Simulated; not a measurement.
# Timings for C3H5BrN2Si: r²SCAN, CCSD(T) and more

C3H5BrN2Si (SMILES [SiH3]n1ccnc1Br) has 12 atoms, and is taken here as neutral and with spin multiplicity 1. A run at the CCSD(T)/def2-SVP level (145 basis functions) needed 3.9 min, on 2 threads of an AMD EPYC (Zen 3). Every run below took under five minutes.

Neighbour distances include: C–Br 1.88 Å, Si–N 1.79 Å, C–N 1.30 to 1.39 Å, C–C 1.37 Å. Single points, computed with an electronic-structure code. Hardware for each run: 2 threads of an AMD EPYC (Zen 3).

| Method | Basis | Energy (hartree) | Correlation energy (hartree) | Wall time | Notes |
| --- | --- | --- | --- | --- | --- |
| MP2 | def2-TZVPP (315 functions) | −3088.13165 | −1.27599 | 98 s | 19 frozen orbitals |
| CCSD(T) | def2-SVP (145 functions) | −3087.30536 | −1.12301 | 3.9 min | 19 frozen orbitals |

No cost ratio is given, since the runs differ in settings.

Another geometry was used too. Neighbour distances include: C–Br 1.86 Å, Si–N 1.76 Å, C–N 1.30 to 1.38 Å, C–C 1.36 Å. Single point, computed with an electronic-structure code. Settings: def2-SVP (145 functions); no search from other starts. r²SCAN-D4 took 20 s on 2 threads of an AMD EPYC (Zen 3). Result: energy −3089.75160 hartree, HOMO–LUMO gap 5.19 eV.

The CCSD(T)/def2-SVP run was launched with `dft run input.yaml --threads 2 --pin off --max-ram 5220MiB --events-out events.jsonl --progress --plain --runs-dir runs`.

Times are wall-clock times, each measured once on a shared host, where other jobs can slow it. The times of the program are those of a development build of December 2026. Unless noted, its times include a search for a lower state from other starts. The results hold for the settings shown, and need not be converged.
